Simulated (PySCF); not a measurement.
Timings for C10H8F2O2: ωB97X-D and PBE0

C10H8F2O2 (SMILES COc1ccc(C(F)F)c2occc12) has 22 atoms, and is taken here as neutral and with spin multiplicity 1. A run at the PBE0/def2-SVP level (236 basis functions) needed 28 s in PySCF, on 1 thread of an Arm Neoverse V1. Every run below took under five minutes.

Neighbour distances: C–F 1.36 Å, C–O 1.35 to 1.41 Å, C–C 1.35 to 1.50 Å, C–H 1.07 to 1.10 Å. NMR calculation, run with PySCF 2.14.0 (with in-house routines). Settings: 6-31G* (212 functions); density fitting. ωB97X-D took 65 s on 1 thread of an Arm Neoverse V1. Result: mean C shielding 81.9 ppm, mean H shielding 26.43 ppm, HOMO–LUMO gap 8.92 eV.

The geometry is the same as above. Single point, computed with PySCF 2.14.0 (with in-house routines). Settings: def2-SVP (236 functions); density fitting. PBE0 took 28 s on 1 thread of an Arm Neoverse V1. Result: energy −734.65697 hartree, HOMO–LUMO gap 5.51 eV, dipole 3.63 D.

Each time is the wall time of a single run on a shared host, where other jobs can slow it. The results hold for the settings shown, and need not be converged.
